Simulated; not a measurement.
# Timings for Sr32BeO32: r²SCAN and HSE06

The system is a supercell of composition Sr32BeO32. A run at the HSE06 level (65 atoms, 1×1×1 shifted k mesh) finished in 15 s, on one NVIDIA GB200 GPU and 8 threads of an Arm Neoverse V2. Every run below took under a minute.

Cell: 65 atoms, edges of 10.245 Å, angles of 90°, 16.55 Å³ per atom. Single points with forces, populations and analysis of states, computed with an electronic-structure code. Settings: a 1×1×1 shifted k mesh; no spin polarisation; symmetry off. Each one ran with one NVIDIA GB200 GPU and 8 threads of an Arm Neoverse V2.
- r²SCAN (plane waves to 500 eV with PAW): 4.3 s; gap 0.07 eV, largest force 0.082 eV/Å
- HSE06 (plane waves to 420 eV with PAW): 15 s; gap 0.32 eV, largest force 0.085 eV/Å

No ratio is drawn from the two times, since the runs differ in settings. At one k point in this cell, the results of HSE06 may be off.

The HSE06 run was launched with `dft run in.yaml --threads 8 --pin off --max-ram 118750MiB --runs-dir r --events-out ev --progress --plain --backend cuda --devices 0, --max-vram 170GiB`.

Times are wall-clock times, each measured once on a host shared with other jobs, which makes it rough. Other jobs may have used the GPU too. The program was a development build of December 2026, and later builds may differ in speed. Gaps lie between the cell's highest filled and lowest empty level on the k mesh. The results hold for the settings shown, and need not be converged.
